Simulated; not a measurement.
# The cost of calculations on C2H4FGe

C2H4FGe (SMILES C=[CH][GeH][F]) has 8 atoms, and is taken here as neutral and with spin multiplicity 2. A run at the CCSD(T)/def2-TZVPP level (197 basis functions) took 4.6 min, on 4 threads of an Arm Neoverse V2. Every run below took under five minutes.

Neighbour distances include: Ge–F 1.75 Å, Ge–C 1.93 Å, C–C 1.33 Å, Ge–H 1.55 Å. Single points, computed with an electronic-structure code. Settings: unrestricted. Each run used 4 threads of an Arm Neoverse V2.

| Method | Basis | Energy (hartree) | Correlation energy (hartree) | Dipole (D) | Wall time | Notes |
| --- | --- | --- | --- | --- | --- | --- |
| BLYP-D4 | def2-TZVPP (197 functions) | −2255.53597 | – | – | 2.3 s |  |
| revPBE-D4 | def2-TZVPP (197 functions) | −2255.30998 | – | – | 2.3 s |  |
| B97M-V | def2-TZVPP (197 functions) | −2255.08600 | – | – | 10 s |  |
| r²SCAN-D4 | def2-TZVPP (197 functions) | −2255.41297 | – | 2.16 | 6.0 s | also forces |
| HSE06-D4 | def2-TZVPP (197 functions) | −2255.04849 | – | – | 3.7 s |  |
| PBE0-D4 | def2-TZVPP (197 functions) | −2255.05682 | – | – | 3.4 s |  |
| ωB97X-V | def2-TZVPP (197 functions) | −2255.25742 | – | – | 9.0 s |  |
| PBE-QIDH | def2-TZVPP (197 functions) | −2254.69830 | – | – | 8.0 s | 12 frozen orbitals |
| MP2 | def2-QZVPP (380 functions) | −2254.08534 | −1.10548 | – | 32 s | 12 frozen orbitals |
| RPA@PBE | def2-TZVPP (197 functions) | −2254.14427 | −1.28231 | – | 6.0 s | 12 frozen orbitals |
| CCSD(T) | def2-TZVPP (197 functions) | −2253.78623 | −0.85680 | – | 4.6 min | 12 frozen orbitals |

No ratio to BLYP-D4/def2-TZVPP is drawn for the higher levels, because of different settings or searches for a lower state.

The CCSD(T)/def2-TZVPP run was launched with `dft run in.yaml --threads 4 --pin off --events-out ev --progress --plain --max-ram 10444MiB`.

Each time is the wall time of a single run on a host shared with other jobs, which makes it rough. The times of the program are those of a development build of December 2026. Unless noted, its times include a search for a lower state from other starts. Results belong to these settings; their convergence is not shown here.
